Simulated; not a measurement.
# C8H21MoN3: results and run times by method

C8H21MoN3 has 33 atoms, and is taken here as neutral and with spin multiplicity 1. A run at the RPA@PBE/def2-SVP level (290 basis functions) finished in 19 s, on 4 threads of an Intel Xeon Platinum 8488C (Sapphire Rapids), building on an earlier run.

Neighbour distances include: Mo–N 1.98 Å, Mo–C 1.74 Å, C–N 1.45 Å, C–C 1.48 Å. Single points, run with an electronic-structure code. Settings: no search from other starts. Each one ran with 4 threads of an Intel Xeon Platinum 8488C (Sapphire Rapids).

| Method | Basis | Energy (hartree) | Correlation energy (hartree) | HOMO–LUMO gap (eV) | Wall time | Notes |
| --- | --- | --- | --- | --- | --- | --- |
| PBE-D4 | def2-SVP (290 functions) | −549.03634 | – | 3.52 | 4.4 s | core potential; started from an earlier run |
| r²SCAN-D4 | def2-TZVP (507 functions) | −549.91024 | – | 3.78 | 18 s | core potential; started from an earlier run |
| HF | STO-3G (103 functions) | −4408.68549 | – | 13.00 | 1.6 s |  |
| B3LYP-D4 | def2-TZVP (507 functions) | −550.23762 | – | 4.97 | 20 s | core potential; started from an earlier run |
| PBE0-D4 | def2-SVP (290 functions) | −549.03623 | – | 5.42 | 9.5 s | core potential; started from an earlier run |
| MP2 | def2-SVP (290 functions) | −547.73606 | −2.13981 | – | 14 s | 11 frozen orbitals; core potential; started from an earlier run |
| RPA@PBE | def2-SVP (290 functions) | −548.78353 | −3.31195 | – | 19 s | 11 frozen orbitals; core potential; started from an earlier run |

No ratio to PBE-D4/def2-SVP is drawn for the higher levels, because of different settings or a start from an earlier run.

The RPA@PBE/def2-SVP run was launched with `dft run in.yaml --threads 4 --pin off --events-out ev --progress --plain --max-ram 6963MiB`.

Times are wall-clock times, each measured once on a host shared with other jobs, which makes it rough. The program was a development build of December 2026, and later builds may differ in speed. Results belong to these settings; their convergence is not shown here.
